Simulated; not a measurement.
How long does CCSD(T) take for Hf4B4?

Hf4B4 has 8 atoms, and is taken here as neutral and with spin multiplicity 1. A run at the CCSD(T)/def2-SVP level (184 basis functions) took 6.3 min, on 4 threads of an Arm Neoverse V2, building on an earlier run.

Neighbour distances: Hf–Hf 2.72 to 4.15 Å, Hf–B 2.25 to 2.85 Å, B–B 1.66 to 1.67 Å. Single points, computed with an electronic-structure code. Settings: no search from other starts; core potential; started from an earlier run. Each run used 4 threads of an Arm Neoverse V2.

Method     Basis                      Energy (hartree)  Correlation energy (hartree)  HOMO–LUMO gap (eV)  Dipole (D)  Wall time  Notes
PBE-D4     def2-TZVP (284 functions)  −291.27151        –                             0.57                3.28        10 s       also forces
r²SCAN-D4  def2-TZVP (284 functions)  −291.31224        –                             0.79                –           19 s
PBE0-D4    def2-TZVP (284 functions)  −291.10269        –                             1.84                –           17 s
ωB97M-V    def2-TZVP (284 functions)  −290.84931        –                             4.86                –           3.0 min
ωB97X-V    def2-TZVP (284 functions)  −291.04916        –                             5.11                –           2.5 min
B2PLYP     def2-TZVP (284 functions)  −290.75611        –                             –                   –           24 s       4 frozen orbitals
MP2        def2-TZVP (284 functions)  −290.05986        −1.84383                      –                   –           19 s       4 frozen orbitals
CCSD(T)    def2-SVP (184 functions)   −289.55623        −1.49982                      –                   –           6.3 min    4 frozen orbitals

No ratio to PBE-D4/def2-TZVP is drawn for the higher levels, since the runs differ in settings. The T1 diagnostic reaches 0.057, so coupled cluster is less dependable here than usual.

The CCSD(T)/def2-SVP run was launched with:
    dft run in.yaml --threads 4 --pin off --events-out ev --progress --plain --max-ram 4787MiB

Times are wall-clock times, each measured once on a shared host, where other jobs can slow it. The program was a development build of December 2026, and later builds may differ in speed. Results belong to these settings; their convergence is not shown here.
